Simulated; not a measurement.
How long does HSE06 take for Cs2PSe5?

The system is a periodic cell of composition Cs2PSe5. A run at the HSE06 level (16 atoms, 2×2×2 k mesh) needed 2.6 min, on one NVIDIA H100 GPU and 2 threads of an AMD EPYC 7R13 (Zen 3). Every run below took under five minutes.

Cell: 16 atoms, space group P-1, edges of 7.501, 7.627 and 10.323 Å, angles of 85.6°, 87.8° and 85.2°, 36.66 Å³ per atom. Single points with forces, stress and bands on a path, computed with an electronic-structure code. Settings: no spin polarisation. Each one ran with one NVIDIA H100 GPU and 2 threads of an AMD EPYC 7R13 (Zen 3).

Method  Basis        k mesh  Gap (eV)  Pressure (GPa)  Largest force (eV/Å)  Wall time  Notes
PBE     PAW, 420 eV  4×4×4   1.55      1.0             0.318                 32 s       also fields on a grid
r²SCAN  PAW, 500 eV  4×4×4   1.82      0.0             0.003                 26 s
HSE06   PAW, 420 eV  2×2×2   2.42      0.0             0.245                 2.6 min
PBE0    PAW, 420 eV  2×2×2   3.12      −0.1            0.262                 4.3 min    also fields on a grid

No ratio to PBE is drawn for r²SCAN, HSE06 or PBE0, since the runs differ in settings.

Starting cell: 16 atoms, space group P-1, edges of 7.601, 7.807 and 10.536 Å, angles of 84.9°, 87.2° and 85.3°, 38.77 Å³ per atom. Relaxation of cell and atoms, computed with an electronic-structure code. Settings: plane waves to 500 eV with PAW; a 4×4×2 k mesh; no spin polarisation. r²SCAN took 50 s on one NVIDIA H100 GPU and 2 threads of an AMD EPYC 7R13 (Zen 3). Result: relaxed volume 36.66 Å³/atom, gap 1.82 eV.

Times are wall-clock times, each measured once on a host shared with other jobs, which makes it rough. Other jobs may have used the GPU too. The program was a development build of December 2026, and later builds may differ in speed. Gaps are read on the k mesh, which can miss the band edges. Results belong to these settings; their convergence is not shown here.
